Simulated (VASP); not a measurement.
# The cost of calculations on GdGe2

The system is a crystal of composition GdGe2. A run at the HSE06 level (3 atoms, 3×3×3 k mesh) finished in 51 min in VASP, with 1 MPI rank on an Intel Xeon.

Starting cell: 3 atoms, space group P6/mmm, edges of 4.080, 4.080 and 4.418 Å, angles of 90°, 90° and 120°, 21.23 Å³ per atom. Relaxation of cell and atoms, computed with VASP 6.6.1. Further output: populations. Settings: plane waves to 600 eV with PAW (Gd, Ge_d); a 10×10×8 k mesh; spin-polarised. PBEsol took 53 min with 1 MPI rank on an Intel Xeon (Emerald Rapids). Result: relaxed volume 21.15 Å³/atom, no gap, net moment 6.94 μB.

Another cell: 3 atoms, space group P6/mmm, edges of 3.984, 3.984 and 4.312 Å, angles of 90°, 90° and 120°, 19.75 Å³ per atom. Single point with forces, stress, populations and fields on a grid, computed with VASP 6.6.1. Settings: plane waves to 520 eV with PAW (Gd, Ge_d); a 3×3×3 k mesh; spin-polarised. HSE06 took 51 min with 1 MPI rank on an Intel Xeon. Result: no gap, pressure 15.5 GPa, net moment 7.07 μB.

The time of HSE06 includes a first step with PBE, which took 56 s.

Each step of the HSE06 run was launched with `mpirun -np 1 vasp_std > vasp.out`.

Each time is the wall time of a single run on a host shared with other jobs, which makes it rough. The 3×3×3 mesh is coarse, and a denser one would cost more. The results hold for the settings shown, and need not be converged.
